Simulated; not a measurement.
# The cost of calculations on LaAg3Al2

The system is a crystal of composition LaAg3Al2. A relaxation of cell and atoms at the r²SCAN level (6 atoms, 7×7×7 k mesh) took 87 s, on 2 threads of an Intel Xeon Platinum 8488C (Sapphire Rapids).

Starting cell: 6 atoms, space group P6/mmm, edges of 5.565, 5.565 and 4.521 Å, angles of 90°, 90° and 120°, 20.21 Å³ per atom. Relaxations of cell and atoms, computed with an electronic-structure code. Settings: no spin polarisation.
- PBE (plane waves to 420 eV with PAW; 12×12×8 mesh): 8.0 min on 1 thread of an Intel Xeon at 2.5 GHz (Skylake/Cascade Lake); relaxed volume 20.69 Å³/atom, no gap
- PBEsol (plane waves to 420 eV with PAW; 7×7×7 mesh): 11 s on 2 threads of an AMD EPYC 9R45 (Zen 5); relaxed volume 19.73 Å³/atom, no gap
- r²SCAN (plane waves to 500 eV with PAW (an earlier set); 7×7×7 mesh): 87 s on 2 threads of an Intel Xeon Platinum 8488C (Sapphire Rapids); relaxed volume 20.27 Å³/atom, no gap

No ratio to PBE is drawn for r²SCAN, since the runs differ in hardware and settings.

The r²SCAN run was launched with `dft run input.yaml --threads 2 --pin off --max-ram 5632MiB --backend cpu --events-out ev --progress --plain --runs-dir out`.

Each time is the wall time of a single run on a host shared with other jobs, which makes it rough. The times of the program are those of a development build of December 2026. Results belong to these settings; their convergence is not shown here.
